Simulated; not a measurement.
# Timings for CH3N2: PBE, CCSD(T) and more

CH3N2 (SMILES N#C[NH3+]) has 6 atoms, and is taken here with a charge of +1 and with spin multiplicity 1. A run at the CCSD(T)/def2-QZVPP level (258 basis functions) took 54 s, on 4 threads of an Arm Neoverse V2. Every run below took under a minute.

Neighbour distances: C–N 1.14 to 1.40 Å, N–H 1.03 Å. Single points, computed with an electronic-structure code. Hardware for each run: 4 threads of an Arm Neoverse V2.

| Method | Basis | Energy (hartree) | Correlation energy (hartree) | Wall time | Notes |
| --- | --- | --- | --- | --- | --- |
| LDA | def2-TZVPP | −147.86417 | – | 0.29 s |  |
| PBE-D4 | def2-TZVPP | −148.94953 | – | 0.46 s |  |
| r²SCAN-D4 | def2-TZVPP | −149.03682 | – | 0.91 s |  |
| B3LYP-D4 | def2-TZVPP | −149.12815 | – | 0.54 s |  |
| PBE0-D4 | def2-SVP (57 functions) | −148.77947 | – | 0.25 s |  |
| ωB97M-V | def2-TZVPP | −149.07130 | – | 1.7 s |  |
| B2PLYP | def2-TZVPP | −149.01092 | – | 0.92 s | 3 frozen orbitals |
| CCSD(T) | def2-TZVPP | −148.83449 | −0.58447 | 3.9 s | 3 frozen orbitals |
| CCSD(T) | def2-QZVPP (258 functions) | −148.87280 | −0.61678 | 54 s | 3 frozen orbitals |

With matching settings and hardware, CCSD(T)/def2-TZVPP took about 2.3 times as long as ωB97M-V/def2-TZVPP. No ratio to ωB97M-V/def2-TZVPP is drawn for B2PLYP/def2-TZVPP or CCSD(T)/def2-QZVPP, because of different settings or a very short run.

The CCSD(T)/def2-QZVPP run was launched with `dft run input.yaml --threads 4 --pin off --max-ram 10240MiB --backend cpu --events-out ev --progress --plain --runs-dir out`.

Times are wall-clock times, each measured once on a shared host, where other jobs can slow it. The times of the program are those of a development build of December 2026. Unless noted, its times include a search for a lower state from other starts. Results belong to these settings; their convergence is not shown here.
